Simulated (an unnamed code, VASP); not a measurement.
# Sr4Zr3TiO12: results and run times by method

The system is an interface cell of composition Sr4Zr3TiO12. A run at the HSE06 level (20 atoms, 4×4×1 k mesh) took 21 s in the unnamed code, on one NVIDIA H100 GPU and 2 threads of an AMD EPYC 7R13 (Zen 3).

Cell: 20 atoms, edges of 4.130, 4.130 and 16.169 Å, angles of 90°. Single point with forces, populations and analysis of states, run with the unnamed code. Settings: plane waves to 420 eV with PAW; a 4×4×1 k mesh; no spin polarisation. HSE06 took 21 s on one NVIDIA H100 GPU and 2 threads of an AMD EPYC 7R13 (Zen 3). Result: gap 3.34 eV, largest force 0.207 eV/Å.

The cell is the same as above. Single point with forces and stress, run with VASP 6.6.1. Settings: plane waves to 520 eV with PAW (O, Sr_sv, Ti_sv, Zr_sv); a 5×5×1 k mesh; no spin polarisation; PBEsol. Result: gap 1.86 eV, largest force 0.028 eV/Å.

The HSE06 run was launched with `dft run in.yaml --threads 2 --pin off --max-ram 30400MiB --runs-dir r --events-out ev --progress --plain --backend cuda --devices 0, --max-vram 18GiB`.

Each time is the wall time of a single run on a host shared with other jobs, which makes it rough. Other jobs may have used the GPU too. The times of the unnamed code are those of a development build of December 2026. Gaps lie between the cell's highest filled and lowest empty level on the k mesh. The results hold for the settings shown, and need not be converged.
